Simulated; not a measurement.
# Timings for SnNH3ClF: SVWN5, CCSD(T) and more

SnNH3ClF (SMILES [NH2][SnH]([F])[Cl]) has 7 atoms, and is taken here as neutral and with spin multiplicity 3, which need not be its ground state. A run at the CCSD(T)/def2-SVP level (87 basis functions) needed 2.7 min, on 1 thread of an Arm Neoverse V1.

Neighbour distances include: Sn–Cl 2.31 Å, Sn–F 1.92 Å, Sn–N 2.00 Å, Sn–H 1.69 Å. Single points, computed with an electronic-structure code. Settings: def2-SVP (87 functions); unrestricted; core potential. Each one ran with 1 thread of an Arm Neoverse V1.

| Method | Energy (hartree) | Correlation energy (hartree) | Wall time | Notes |
| --- | --- | --- | --- | --- |
| SVWN5 | −827.59453 | – | 17 s |  |
| revPBE | −830.41418 | – | 24 s |  |
| r²SCAN | −830.48144 | – | 43 s |  |
| HF | −828.08499 | – | 11 s |  |
| B3LYP | −830.58259 | – | 28 s |  |
| HSE06 | −830.17523 | – | 26 s |  |
| ωB97M-V | −830.36279 | – | 1.9 min |  |
| B2PLYP | −829.93416 | – | 24 s | 11 frozen orbitals |
| MP2 | −828.66023 | −0.57524 | 14 s | 11 frozen orbitals |
| RPA@PBE | −828.97305 | −0.99935 | 44 s | 11 frozen orbitals |
| CCSD(T) | −828.71270 | −0.62771 | 2.7 min | 11 frozen orbitals |

No ratio to SVWN5 is drawn for the higher levels, because of different settings or searches for a lower state. MP2 gives 92 % of the correlation energy of CCSD(T).

The CCSD(T) run was launched with `dft run input.yaml --threads 1 --pin off --max-ram 2610MiB --events-out events.jsonl --progress --plain --runs-dir runs`.

Each time is the wall time of a single run on a host shared with other jobs, which makes it rough. The times of the program are those of a development build of December 2026. Unless noted, its times include a search for a lower state from other starts. The results hold for the settings shown, and need not be converged.
